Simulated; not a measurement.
# The cost of calculations on C2H7BSi

C2H7BSi (SMILES B[C](C)[SiH2+]) has 11 atoms, and is taken here with a charge of +1 and with spin multiplicity 2. A run at the r²SCAN-D4/def2-SVP level (95 basis functions) took 3.3 s, on 2 threads of an Arm Neoverse V1.

Neighbour distances include: Si–C 1.84 Å, C–C 1.49 Å, B–C 1.53 Å, Si–H 1.45 to 1.46 Å. Single points, run with an electronic-structure code. Settings: unrestricted. Hardware for each run: 2 threads of an Arm Neoverse V1.
- r²SCAN-D4 (def2-SVP, 95 functions; no search from other starts): 3.3 s; energy −394.12010 hartree
- HF (STO-3G, 31 functions): 0.16 s; energy −388.60142 hartree

No ratio is drawn from the two times, since the runs differ in settings.

The r²SCAN-D4/def2-SVP run was launched with `dft run input.yaml --threads 2 --pin off --max-ram 4350MiB --events-out events.jsonl --progress --plain --runs-dir runs`.

Times are wall-clock times, each measured once on a host shared with other jobs, which makes it rough. The program was a development build of December 2026, and later builds may differ in speed. Unless noted, its times include a search for a lower state from other starts. The results hold for the settings shown, and need not be converged.
